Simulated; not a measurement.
# C5H10OSi: results and run times by method

C5H10OSi (SMILES C=CC1CC([SiH3])O1) has 17 atoms, and is taken here as neutral and with spin multiplicity 1. A run at the CCSD(T)/def2-SVP level (152 basis functions) took 94 s, on 2 threads of an Intel Xeon at 2.5 GHz (Skylake/Cascade Lake). Every run below took under five minutes.

Neighbour distances include: Si–C 1.90 Å, C–O 1.43 to 1.44 Å, C–C 1.33 to 1.54 Å, Si–H 1.49 to 1.50 Å. Single points, computed with an electronic-structure code. Hardware for each run: 2 threads of an Intel Xeon at 2.5 GHz (Skylake/Cascade Lake).
- MP2 (def2-TZVPP, 368 functions; 11 frozen orbitals): 49 s; energy −560.18006 hartree, correlation energy −1.18348 hartree
- CCSD(T) (def2-SVP, 152 functions; 11 frozen orbitals): 94 s; energy −559.66157 hartree, correlation energy −1.07139 hartree

No cost ratio is given, since the runs differ in settings.

Another geometry was used too. Neighbour distances include: Si–C 1.90 Å, C–O 1.43 to 1.45 Å, C–C 1.32 to 1.54 Å, Si–H 1.46 to 1.47 Å. Single point, run with an electronic-structure code. Settings: def2-SVP (152 functions); no search from other starts. r²SCAN-D4 took 6.0 s on 2 threads of an Intel Xeon at 2.5 GHz (Skylake/Cascade Lake). Result: energy −560.70888 hartree, HOMO–LUMO gap 5.33 eV.

The CCSD(T)/def2-SVP run was launched with `dft run input.yaml --threads 2 --pin off --max-ram 5220MiB --events-out events.jsonl --progress --plain --runs-dir runs`.

Times are wall-clock times, each measured once on a shared host, where other jobs can slow it. The program was a development build of December 2026, and later builds may differ in speed. Unless noted, its times include a search for a lower state from other starts. Results belong to these settings; their convergence is not shown here.
